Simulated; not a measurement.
# How long does HSE06 take for Ge10?

The system is a slab of composition Ge10. A run at the HSE06 level (10 atoms, 6×6×1 k mesh) took 24 min, on 2 threads of an Intel Xeon Platinum 8259CL (Cascade Lake).

Cell: 10 atoms, edges of 4.074, 4.074 and 26.962 Å, angles of 90°. Single points, computed with an electronic-structure code. Settings: plane waves to 420 eV with PAW; no spin polarisation. Each one ran with 2 threads of an Intel Xeon Platinum 8259CL (Cascade Lake).
- PBE (10×10×1 mesh; also forces): 70 s; no gap, largest force 0.109 eV/Å
- HSE06 (6×6×1 mesh; also fields on a grid): 24 min; no gap

No ratio is drawn from the two times, since the runs differ in settings.

Another structure of this composition, at the start: 10 atoms, edges of 3.998, 3.998 and 27.872 Å, angles of 90°, 90° and 120°. Relaxation of the atoms, computed with an electronic-structure code. Further output: fields on a grid. Settings: plane waves to 500 eV with PAW (an earlier set); a 9×9×1 k mesh; no spin polarisation. r²SCAN+rVV10 took 2.9 min on 2 threads of an Intel Xeon 6975P-C (Granite Rapids). Result: no gap.

The HSE06 run was launched with `dft run input.yaml --threads 2 --pin off --max-ram 5120MiB --backend cpu --events-out ev --progress --plain --runs-dir out`.

Each time is the wall time of a single run on a host shared with other jobs, which makes it rough. The program was a development build of December 2026, and later builds may differ in speed. Results belong to these settings; their convergence is not shown here.
